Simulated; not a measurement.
# What PBEsol and HSE06 cost for Li31SiF32

The system is a supercell of composition Li31SiF32. A run at the HSE06 level (64 atoms, 1×1×1 shifted k mesh) finished in 3.0 min, on 7 threads of an Arm Neoverse V2.

Cell: 64 atoms, edges of 8.015 Å, angles of 90°, 8.05 Å³ per atom. Single point with forces, populations and analysis of states, computed with an electronic-structure code. Settings: plane waves to 420 eV with PAW; a 1×1×1 shifted k mesh; spin-polarised; symmetry off. HSE06 took 3.0 min on 7 threads of an Arm Neoverse V2. Result: gap 2.60 eV, largest force 0.232 eV/Å, net moment 1.00 μB.

Starting cell: 64 atoms, edges of 8.015 Å, angles of 90°, 8.05 Å³ per atom. Its atoms' positions may differ from those above. Relaxation of the atoms, computed with an electronic-structure code. Further output: populations. Settings: plane waves to 420 eV with PAW; a 1×1×1 shifted k mesh; spin-polarised; symmetry off. PBEsol took 2.4 min on 7 threads of an Arm Neoverse V2. Result: gap 1.13 eV, net moment 1.00 μB.

The HSE06 run was launched with `dft run in.yaml --threads 7 --pin off --max-ram 13300MiB --runs-dir r --events-out ev --progress --plain`.

Each time is the wall time of a single run on a host shared with other jobs, which makes it rough. The times of the program are those of a development build of December 2026. With spin, its times can include a search for a lower state. Gaps lie between the cell's highest filled and lowest empty level on the k mesh. The 1×1×1 mesh is coarse, and a denser one would cost more. The results hold for the settings shown, and need not be converged.
